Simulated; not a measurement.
# What PBE and CCSD(T) cost for MgAsH2

MgAsH2 has 4 atoms, and is taken here with a charge of +1 and with spin multiplicity 1. A run at the CCSD(T)/def2-QZVPP level (212 basis functions) needed 25 s, on 1 thread of an Arm Neoverse V1. Every run below took under a minute.

Neighbour distances: Mg–As 2.61 Å, As–H 1.53 Å. Single points, computed with an electronic-structure code. Settings: def2-QZVPP (212 functions). Each run used 1 thread of an Arm Neoverse V1.

| Method | Energy (hartree) | Correlation energy (hartree) | Wall time | Notes |
| --- | --- | --- | --- | --- |
| BLYP | −2437.01343 | – | 9.0 s | unrestricted |
| PBE | −2436.49263 | – | 8.5 s | unrestricted |
| B97M-V | −2436.49059 | – | 32 s | unrestricted |
| r²SCAN | −2436.91054 | – | 34 s | unrestricted |
| HF | −2434.78762 | – | 37 s | unrestricted |
| B3LYP | −2437.01828 | – | 14 s | unrestricted |
| PBE0 | −2436.57067 | – | 15 s | unrestricted |
| ωB97M-V | −2436.80243 | – | 35 s | unrestricted |
| B2PLYP | −2436.42301 | – | 36 s | 19 frozen orbitals; unrestricted |
| CCSD(T) | −2434.99027 | −0.20593 | 25 s | 19 frozen orbitals |

No ratio to PBE is drawn for the higher levels, because of different settings or searches for a lower state. ⟨S²⟩ of the unrestricted determinant reaches 0.42, against 0.00 for a pure spin state.

The CCSD(T) run was launched with `dft run in.yaml --threads 1 --pin off --events-out ev --progress --plain --max-ram 2393MiB`.

Times are wall-clock times, each measured once on a shared host, where other jobs can slow it. The program was a development build of December 2026, and later builds may differ in speed. Unless noted, its times include a search for a lower state from other starts. The results hold for the settings shown, and need not be converged.
